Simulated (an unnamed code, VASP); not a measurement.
# The cost of calculations on Li3LuO3

The system is a crystal of composition Li3LuO3. A relaxation of cell and atoms at the r²SCAN+rVV10 level (7 atoms, 6×6×6 k mesh) needed 66 min in VASP, with 1 MPI rank on an Intel Xeon Platinum 8481C (Sapphire Rapids).

Starting cell: 7 atoms, space group Pm-3m, edges of 4.333 Å, angles of 90°, 11.62 Å³ per atom. Relaxation of cell and atoms, computed with VASP 6.6.1. Settings: plane waves to 830 eV with PAW (Li_sv, Lu, O); a 6×6×6 k mesh; no spin polarisation. r²SCAN+rVV10 took 66 min with 1 MPI rank on an Intel Xeon Platinum 8481C (Sapphire Rapids). Result: relaxed volume 11.72 Å³/atom, gap 1.48 eV.

The time of r²SCAN+rVV10 includes a first relaxation with PBE, which took 21 min.

Starting cell: 7 atoms, space group P1, edges of 4.208, 4.089 and 4.198 Å, angles of 89°, 88.5° and 90°, 10.31 Å³ per atom. Relaxation of cell and atoms, computed with the unnamed code. Settings: plane waves to 420 eV with PAW; a 4×4×4 k mesh; no spin polarisation; PBEsol. Result: relaxed volume 9.91 Å³/atom, gap 4.23 eV.

Each step of the r²SCAN+rVV10 run was launched with `mpirun -np 1 vasp_std > vasp.out`.

Each time is the wall time of a single run on a shared host, where other jobs can slow it. Gaps are read on the k mesh, which can miss the band edges. Results belong to these settings; their convergence is not shown here.
